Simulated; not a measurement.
# Timings for La4Y2O9: PBE, HSE06 and more

The system is a crystal of composition La4Y2O9. A run at the HSE06 level (15 atoms, 4×4×2 k mesh) finished in 2.2 min, on one NVIDIA H100 GPU and 2 threads of an AMD EPYC 7R13 (Zen 3).

Cell: 15 atoms, space group C2/m, edges of 7.130, 7.130 and 8.983 Å, angles of 102.6°, 102.6° and 31.4°, 15.42 Å³ per atom. Single points with forces, stress and bands on a path, run with an electronic-structure code. Settings: no spin polarisation. Each run used one NVIDIA H100 GPU and 2 threads of an AMD EPYC 7R13 (Zen 3).
- PBE (plane waves to 420 eV with PAW; 8×8×4 mesh; also fields on a grid): 19 s; gap 3.84 eV, pressure 1.6 GPa, largest force 0.046 eV/Å
- r²SCAN (plane waves to 500 eV with PAW; 8×8×4 mesh): 10 s; gap 4.23 eV, pressure 0.0 GPa, largest force 0.001 eV/Å
- HSE06 (plane waves to 420 eV with PAW; 4×4×2 mesh; also fields on a grid): 2.2 min; gap 5.41 eV, pressure −1.2 GPa, largest force 0.207 eV/Å
- PBE0 (plane waves to 420 eV with PAW; 4×4×2 mesh; also fields on a grid): 2.3 min; gap 6.15 eV, pressure −1.1 GPa, largest force 0.192 eV/Å

No ratio to PBE is drawn for r²SCAN, HSE06 or PBE0, since the runs differ in settings.

Starting cell: 15 atoms, space group C2/m, edges of 7.190, 7.190 and 9.036 Å, angles of 103.2°, 103.2° and 31.2°, 15.66 Å³ per atom. Relaxation of cell and atoms, computed with an electronic-structure code. Further output: fields on a grid. Settings: plane waves to 500 eV with PAW; a 6×6×4 k mesh; no spin polarisation. r²SCAN took 38 s on one NVIDIA H100 GPU and 2 threads of an AMD EPYC 7R13 (Zen 3). Result: relaxed volume 15.42 Å³/atom, gap 4.22 eV.

Each time is the wall time of a single run on a shared host, where other jobs can slow it. Other jobs may have used the GPU too. The program was a development build of December 2026, and later builds may differ in speed. Gaps are read on the k mesh, which can miss the band edges. Results belong to these settings; their convergence is not shown here.
